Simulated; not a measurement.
# The cost of calculations on C3H5Mg

C3H5Mg (SMILES C.[CH][C][Mg]) has 9 atoms, and is taken here as neutral and with spin multiplicity 2. A run at the r²SCAN-D4/def2-SVP level (85 basis functions) took 2.0 s, on 2 threads of an Arm Neoverse V2. Every run below took under ten seconds.

Neighbour distances: Mg–C 2.12 Å, C–C 1.21 Å, C–H 1.06 to 1.09 Å. No bond of normal length joins C2HMg and CH4, which come within 2.72 Å. Single points, run with an electronic-structure code. Settings: unrestricted. Hardware for each run: 2 threads of an Arm Neoverse V2.
- r²SCAN-D4 (def2-SVP, 85 functions; no search from other starts): 2.0 s; energy −317.03778 hartree
- HF (STO-3G, 29 functions): 0.20 s; energy −312.07585 hartree

No ratio is drawn from the two times, since the runs differ in settings. ⟨S²⟩ of the unrestricted determinant reaches 0.93, against 0.75 for a pure spin state.

The r²SCAN-D4/def2-SVP run was launched with `dft run input.yaml --threads 2 --pin off --max-ram 4350MiB --events-out events.jsonl --progress --plain --runs-dir runs`.

Times are wall-clock times, each measured once on a shared host, where other jobs can slow it. The times of the program are those of a development build of December 2026. Unless noted, its times include a search for a lower state from other starts. Results belong to these settings; their convergence is not shown here.
